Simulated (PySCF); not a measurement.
# C2H3O2Tb: results and run times by method

C2H3O2Tb has 8 atoms, and is taken here with a charge of +2 and with spin multiplicity 1. A run at the CAM-B3LYP level (104 basis functions) finished in 9.4 s in PySCF, on 2 threads of an Arm Neoverse V1, building on an earlier run. Every run below took under a minute.

Neighbour distances include: Tb–O 2.11 to 2.12 Å, Tb–C 2.54 Å, C–O 1.32 Å, C–C 1.46 Å. Single points with forces, run with PySCF 2.14.0. Settings: Tb lcecp-1-SVP with ECP54, O def2-SVP, C def2-SVP, H def2-SVP (104 functions); density fitting; 8 f electrons in the core, outside the multiplicity; started from an earlier run. Each one ran with 2 threads of an Arm Neoverse V1.

| Method | Energy (hartree) | HOMO–LUMO gap (eV) | Wall time |
| --- | --- | --- | --- |
| BLYP | −264.12790 | 3.77 | 8.6 s |
| revPBE | −264.18326 | 3.98 | 7.6 s |
| TPSS | −264.24992 | 4.26 | 13 s |
| CAM-B3LYP | −264.07320 | 8.49 | 9.4 s |

No ratio to BLYP is drawn for TPSS or CAM-B3LYP, because of a start from an earlier run.

The CAM-B3LYP run was launched with `OMP_NUM_THREADS=2 python run.py`.

Each time is the wall time of a single run on a host shared with other jobs, which makes it rough. The results hold for the settings shown, and need not be converged.
